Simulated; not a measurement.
# CH4FO2Si at 2 levels of theory: results, times and hardware

CH4FO2Si (SMILES [O]CO[SiH2]F) has 9 atoms, and is taken here as neutral and with spin multiplicity 2. A run at the r²SCAN-D4/def2-SVP level (94 basis functions) needed 2.6 s, on 2 threads of an Arm Neoverse V2. Every run below took under ten seconds.

Neighbour distances include: Si–F 1.60 Å, Si–O 1.64 Å, C–O 1.28 to 1.38 Å, Si–H 1.45 Å. Single points, computed with an electronic-structure code. Settings: unrestricted. Each one ran with 2 threads of an Arm Neoverse V2.

| Method | Basis | Energy (hartree) | Wall time | Notes |
| --- | --- | --- | --- | --- |
| r²SCAN-D4 | def2-SVP (94 functions) | −579.83002 | 2.6 s | no search from other starts |
| HF | STO-3G (33 functions) | −571.04816 | 0.32 s |  |

No cost ratio is given, since the runs differ in settings.

The r²SCAN-D4/def2-SVP run was launched with `dft run input.yaml --threads 2 --pin off --max-ram 4350MiB --events-out events.jsonl --progress --plain --runs-dir runs`.

Times are wall-clock times, each measured once on a host shared with other jobs, which makes it rough. The times of the program are those of a development build of December 2026. Unless noted, its times include a search for a lower state from other starts. The results hold for the settings shown, and need not be converged.
